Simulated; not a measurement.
# Timings for C2H8BNSi: PBE, CCSD(T) and more

C2H8BNSi (SMILES C=C[SiH2]BN) has 13 atoms, and is taken here as neutral and with spin multiplicity 1. A run at the CCSD(T)/def2-TZVPP level (278 basis functions) finished in 2.3 min, on 4 threads of an Arm Neoverse V2. Every run below took under five minutes.

Neighbour distances include: Si–C 1.87 Å, B–Si 2.02 Å, C–C 1.33 Å, B–N 1.39 Å. Single points, run with an electronic-structure code. Hardware for each run: 4 threads of an Arm Neoverse V2.

| Method | Basis | Energy (hartree) | Correlation energy (hartree) | HOMO–LUMO gap (eV) | Dipole (D) | Wall time | Notes |
| --- | --- | --- | --- | --- | --- | --- | --- |
| PBE-D4 | def2-TZVPP (278 functions) | −449.83054 | – | 4.53 | 2.22 | 2.2 s | also forces |
| r²SCAN-D4 | def2-TZVPP (278 functions) | −450.07225 | – | 4.97 | 2.15 | 3.8 s | also forces |
| PBE0-D4 | def2-TZVPP (278 functions) | −449.88131 | – | 6.59 | – | 2.4 s |  |
| ωB97M-V | def2-TZVPP (278 functions) | −450.09243 | – | 10.67 | 2.10 | 9.5 s | also forces |
| ωB97X-V | def2-TZVPP (278 functions) | −450.10570 | – | 11.04 | – | 7.0 s |  |
| B2PLYP | def2-TZVPP (278 functions) | −449.93118 | – | – | – | 4.6 s | 9 frozen orbitals |
| MP2 | def2-QZVPP (538 functions) | −449.37536 | −0.81411 | – | – | 21 s | 9 frozen orbitals |
| CCSD(T) | def2-TZVPP (278 functions) | −449.39802 | −0.85315 | – | – | 2.3 min | 9 frozen orbitals |

With matching settings and hardware, r²SCAN-D4/def2-TZVPP took about 1.7 times as long as PBE-D4/def2-TZVPP, and ωB97M-V/def2-TZVPP about 4.3 times. No ratio to PBE-D4/def2-TZVPP is drawn for the other higher levels, since the runs differ in settings.

The CCSD(T)/def2-TZVPP run was launched with `dft run in.yaml --threads 4 --pin off --events-out ev --progress --plain --max-ram 10444MiB`.

Each time is the wall time of a single run on a shared host, where other jobs can slow it. The times of the program are those of a development build of December 2026. Unless noted, its times include a search for a lower state from other starts. The results hold for the settings shown, and need not be converged.
